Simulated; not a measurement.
WO2: results and run times by method

WO2 has 3 atoms, and is taken here with a charge of +1 and with spin multiplicity 2. A run at the CCSDT(Q)/def2-SVP level (60 basis functions) took 29 s, on one NVIDIA H100 GPU and 2 threads of an AMD EPYC 7R13 (Zen 3). Every run below took under a minute.

Neighbour distances: W–O 1.70 Å. Single points, computed with an electronic-structure code. Settings: def2-SVP (60 functions); core potential.

Method    Energy (hartree)  Correlation energy (hartree)  Wall time  Hardware                                            Notes
PBE       −217.02428        –                             2.9 s      1 thread, AMD EPYC 7R13 (Zen 3)                     unrestricted
r²SCAN    −217.07856        –                             4.1 s      1 thread, AMD EPYC 7R13 (Zen 3)                     unrestricted
HF        −215.66964        –                             6.5 s      1 thread, AMD EPYC 7R13 (Zen 3)                     unrestricted
B3LYP     −217.12513        –                             2.3 s      1 thread, AMD EPYC 7R13 (Zen 3)                     unrestricted
PBE0      −216.92929        –                             2.4 s      1 thread, AMD EPYC 7R13 (Zen 3)                     unrestricted
ωB97M-V   −216.95826        –                             11 s       1 thread, AMD EPYC 7R13 (Zen 3)                     unrestricted
B2PLYP    −216.80327        –                             7.5 s      1 thread, AMD EPYC 7R13 (Zen 3)                     6 frozen orbitals; unrestricted
RPA@PBE   −216.41780        −0.83344                      6.5 s      1 thread, AMD EPYC 7R13 (Zen 3)                     6 frozen orbitals; unrestricted
CCSD(T)   −216.23653        −0.60042                      22 s       1 thread, AMD EPYC 7R13 (Zen 3)                     6 frozen orbitals; restricted open-shell
CCSDT(Q)  −216.23645        −0.60032                      29 s       1 × NVIDIA H100 + 2 threads, AMD EPYC 7R13 (Zen 3)  6 frozen orbitals; restricted open-shell

No ratio to PBE is drawn for the higher levels, because of different hardware or settings or searches for a lower state. ⟨S²⟩ of the unrestricted determinant reaches 1.88, against 0.75 for a pure spin state. The T1 diagnostic reaches 0.047, so coupled cluster is less dependable here than usual.

The CCSDT(Q) run was launched with:
    dft run in.yaml --threads 2 --pin off --events-out ev --progress --plain --max-ram 24576MiB --backend cuda --devices 0, --max-vram 18GiB

Each time is the wall time of a single run on a shared host, where other jobs can slow it. Other jobs may have used the GPU too. The program was a development build of December 2026, and later builds may differ in speed. Unless noted, its times include a search for a lower state from other starts. Results belong to these settings; their convergence is not shown here.
